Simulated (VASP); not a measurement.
**Pd: elastic constants with PBE**

Pd:

```
CELL_PARAMETERS angstrom
0.00000 1.94650 1.94650
1.94650 0.00000 1.94650
1.94650 1.94650 0.00000
ATOMIC_POSITIONS crystal
Pd 0.00000 0.00000 0.00000
```

```yaml
Program: VASP 6.6.1
Task: elastic constants
Functional: PBE
Potentials_or_basis: VASP PAW PBE potentials, release 64 (Pd)
Cutoff: 600 eV
k_mesh: 9 × 9 × 9
Occupations: fermi-dirac, width 0.05 eV
Spin: no spin polarisation
Dipole_correction: no
Ions_in_elastic_constants: relaxed
Further_INCAR_settings: ALGO = Fast; EDIFF = 1e-08; NBANDS = 11; IBRION = 6; POTIM = 0.015; NSW = 1; ISIF = 3
```

| Item | Value |
| --- | --- |
| Elastic constants C11, C12, C44 | 261, 178, 76 GPa |
| Voigt bulk modulus | 205 GPa |

Elastic tensor in Voigt notation (GPa, in the Cartesian axes of the cell as first typed):
```
261 178 178   0   0   0
178 261 178   0   0   0
178 178 261   0   0   0
  0   0   0  76   0   0
  0   0   0   0  76   0
  0   0   0   0   0  76
```

Clamped-ion elastic tensor (GPa):
```
261 178 178   0   0   0
178 261 178   0   0   0
178 178 261   0   0   0
  0   0   0  76   0   0
  0   0   0   0  76   0
  0   0   0   0   0  76
```

Wall time 4.9 min on 1 thread of Intel(R) Xeon(R) Platinum 8259CL CPU @ 2.50GHz (Skylake/Cascade Lake), with other jobs on the host, peak memory 0.2 GiB.

Pressure term: the cell is under a pressure of 6.4 GPa, the mean of the first three numbers on OUTCAR's first "in kB" line. With IBRION = 6, VASP's tables follow a convention in which the nine constants of the upper-left block (C11, C12, …, C33) lack the cell's pressure, while stability, moduli and sound speeds follow from the slopes of stress against strain, which include it. So 6.4 GPa was added to those nine, and the others, such as C44, are unchanged. That makes C11 261 GPa in place of 255, and the Voigt bulk modulus 205 GPa in place of 199.

Caveat: the cell is under stress, which shifts elastic constants.
